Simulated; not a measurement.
# How long does CCSD(T) take for C5H6BrNS?

C5H6BrNS (SMILES BrCCc1ccns1) has 14 atoms, and is taken here as neutral and with spin multiplicity 1. A run at the CCSD(T)/def2-SVP level (164 basis functions) finished in 67 s, on 4 threads of an Arm Neoverse V2. Every run below took under five minutes.

Neighbour distances include: C–Br 1.97 Å, N–S 1.67 Å, C–S 1.74 Å, C–N 1.32 Å. Single points, run with an electronic-structure code. Each one ran with 4 threads of an Arm Neoverse V2.
- MP2 (def2-TZVPP, 360 functions; 20 frozen orbitals): 14 s; energy −3218.77867 hartree, correlation energy −1.46675 hartree
- CCSD(T) (def2-SVP, 164 functions; 20 frozen orbitals): 67 s; energy −3217.86681 hartree, correlation energy −1.29362 hartree

No ratio is drawn from the two times, since the runs differ in settings.

Another geometry was used too. Neighbour distances include: C–Br 1.95 Å, N–S 1.63 Å, C–S 1.73 Å, C–N 1.31 Å. Single point, computed with an electronic-structure code. Settings: def2-SVP (164 functions); no search from other starts. r²SCAN-D4 took 2.4 s on 4 threads of an Arm Neoverse V2. Result: energy −3220.43412 hartree.

The CCSD(T)/def2-SVP run was launched with `dft run input.yaml --threads 4 --pin off --max-ram 7830MiB --events-out events.jsonl --progress --plain --runs-dir runs`.

Times are wall-clock times, each measured once on a shared host, where other jobs can slow it. The program was a development build of December 2026, and later builds may differ in speed. Unless noted, its times include a search for a lower state from other starts. Results belong to these settings; their convergence is not shown here.
